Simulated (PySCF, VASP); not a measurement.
# GeH2S: results and run times by method

The system is GeH2S in a periodic box.

Cell: 4 atoms, edges of 11.000, 12.000 and 11.000 Å, angles of 90°. Single points, computed with PySCF 2.14.0. Settings: Gaussian basis def2-svp (all-electron); a 1×1×1 k mesh; no spin polarisation; integrals read from an earlier run. Hardware for each run: 2 threads of an Intel Xeon at 2.7 GHz.
- RPA@PBE (14 frozen bands): correlation energy −3.683 eV/atom
- G₀W₀@PBE0 (14 frozen bands): gap 8.45 eV

The 8.45 eV of G₀W₀@PBE0 is a quasiparticle gap; its starting point has 4.55 eV.

The cell is the same as above. Single points with forces and stress, run with VASP 6.6.1. Settings: plane waves to 520 eV with PAW (Ge_d, H, S); a 1×1×1 k mesh; no spin polarisation. Each run used 1 MPI rank on an Intel Xeon Platinum 8488C (Sapphire Rapids).
- PBE: 1.9 min; gap 2.76 eV, largest force 0.317 eV/Å
- HSE06-D3(BJ) (PRECFOCK = Fast): 8.6 min; gap 3.84 eV, largest force 0.120 eV/Å

No cost ratio is given, since the runs differ in settings. The gap is 1.08 eV wider with HSE06-D3(BJ) than with PBE. The time of HSE06-D3(BJ) includes a first step with PBE, which took 94 s.

The starting cell is the same as above. Relaxation of the atoms, computed with VASP 6.6.1. Settings: plane waves to 520 eV with PAW (Ge_d, H, S); a 1×1×1 k mesh; no spin polarisation. r²SCAN took 18 min with 1 MPI rank on an Intel Xeon Platinum 8488C (Sapphire Rapids). Result: gap 3.12 eV.

The G₀W₀@PBE0 run was launched with `OMP_NUM_THREADS=2 python -u run.py > log`.

Times are wall-clock times, each measured once on a host shared with other jobs, which makes it rough. Gaps lie between the cell's highest filled and lowest empty level on the k mesh. Results belong to these settings; their convergence is not shown here.
